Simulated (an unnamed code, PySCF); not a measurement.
Timings for CH2Se: PBE, CCSD(T) and more

CH2Se has 4 atoms, and is taken here with a charge of +1 and with spin multiplicity 2.

Neighbour distances: C–Se 1.74 Å, C–H 1.09 Å. Single points, run with PySCF 2.14.0. Settings: STO-3G (25 functions); unrestricted.

Method   Energy (hartree)  Correlation energy (hartree)  Wall time  Hardware                                             Notes
PBE      −2412.92253       –                             5.1 s      1 thread, Arm Neoverse V1
r²SCAN   −2413.45648       –                             8.7 s      1 thread, Arm Neoverse V1
B3LYP    −2413.38158       –                             6.0 s      1 thread, Arm Neoverse V1
PBE0     −2413.13331       –                             5.4 s      1 thread, Arm Neoverse V1
B2PLYP   −2413.01642       –                             6.6 s      1 thread, Arm Neoverse V1                            10 frozen orbitals
MP2      −2411.91459       −0.06394                      1.2 s      1 thread, Intel Xeon Platinum 8259CL (Cascade Lake)  10 frozen orbitals
CISD     −2411.94295       −0.09230                      1.3 s      1 thread, Intel Xeon Platinum 8259CL (Cascade Lake)  10 frozen orbitals
CCSD(T)  −2411.95436       −0.10371                      1.4 s      1 thread, Intel Xeon Platinum 8259CL (Cascade Lake)  10 frozen orbitals
CCSDT    −2411.95533       −0.10468                      7.8 s      1 thread, Intel Xeon Platinum 8259CL (Cascade Lake)  10 frozen orbitals

With matching settings and hardware, r²SCAN took about 1.7 times as long as PBE, PBE0 about 1.1 times and B2PLYP about 1.3 times. No ratio to PBE is drawn for some of the others, since the runs differ in hardware. ⟨S²⟩ of the unrestricted determinant reaches 1.27, against 0.75 for a pure spin state. CCSDT lies 0.97 millihartree below CCSD(T). The T1 diagnostic reaches 0.054, so coupled cluster is less dependable here than usual.

Neighbour distances: C–Se 1.74 Å, C–H 1.09 Å. Single points, run with the unnamed code.

Method   Basis                       Energy (hartree)  Correlation energy (hartree)  Hardware                                            Notes
PBE      def2-QZVPP (206 functions)  −2440.15078       –                             1 thread, Arm Neoverse V1                           unrestricted
r²SCAN   def2-QZVPP (206 functions)  −2440.52320       –                             1 thread, Arm Neoverse V1                           unrestricted
HF       def2-QZVPP (206 functions)  −2438.61652       –                             1 thread, Arm Neoverse V1                           unrestricted
PBE0     def2-QZVPP (206 functions)  −2440.22463       –                             1 thread, Arm Neoverse V1                           unrestricted
B2PLYP   def2-QZVPP (206 functions)  −2440.11404       –                             1 thread, Arm Neoverse V1                           15 frozen orbitals; unrestricted
CCSD(T)  def2-TZVPP (107 functions)  −2438.87858       −0.32309                      1 × NVIDIA H100 + 2 threads, AMD EPYC 7R13 (Zen 3)  15 frozen orbitals; restricted open-shell
CCSD(T)  def2-QZVPP (206 functions)  −2438.94526       −0.34062                      1 thread, Arm Neoverse V1                           15 frozen orbitals; restricted open-shell

No ratio to PBE/def2-QZVPP is drawn for the higher levels, because of different hardware or settings or searches for a lower state. ⟨S²⟩ of the unrestricted determinant reaches 1.14, against 0.75 for a pure spin state.

The CCSD(T)/def2-QZVPP run was launched with:
    dft run in.yaml --threads 1 --pin off --events-out ev --progress --plain --max-ram 2393MiB

Times are wall-clock times, each measured once on a host shared with other jobs, which makes it rough. The unnamed code was a development build of December 2026. Results belong to these settings; their convergence is not shown here.
